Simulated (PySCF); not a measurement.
# C6H10O2: results and run times by method

C6H10O2 (SMILES CC1CCC(=O)OC1) has 18 atoms, and is taken here as neutral and with spin multiplicity 1. An NMR calculation at the PBE0/pcSseg-1 level (186 basis functions) needed 26 s in PySCF, on 1 thread of an Arm Neoverse V1.

Neighbour distances: C–O 1.20 to 1.42 Å, C–C 1.52 to 1.53 Å, C–H 1.09 to 1.10 Å. NMR calculations, run with PySCF 2.14.0 (with in-house routines). Settings: density fitting. Each run used 1 thread of an Arm Neoverse V1.

| Method | Basis | Mean C shielding (ppm) | Mean H shielding (ppm) | HOMO–LUMO gap (eV) | Wall time | Notes |
| --- | --- | --- | --- | --- | --- | --- |
| BLYP | ANO-RCC-VDZP (162 functions) | 121.6 | 29.66 | 4.97 | 2.3 min | also field gradients, a triplet excitation and fields on a grid |
| KT3 | 6-31++G** (204 functions) | 138.3 | 29.77 | 5.08 | 35 s |  |
| PBE0 | pcSseg-1 (186 functions) | 125.8 | 29.62 | 7.84 | 26 s | also field gradients |

No ratio to BLYP/ANO-RCC-VDZP is drawn for PBE0/pcSseg-1, since the runs differ in settings.

Each time is the wall time of a single run on a shared host, where other jobs can slow it. The results hold for the settings shown, and need not be converged.
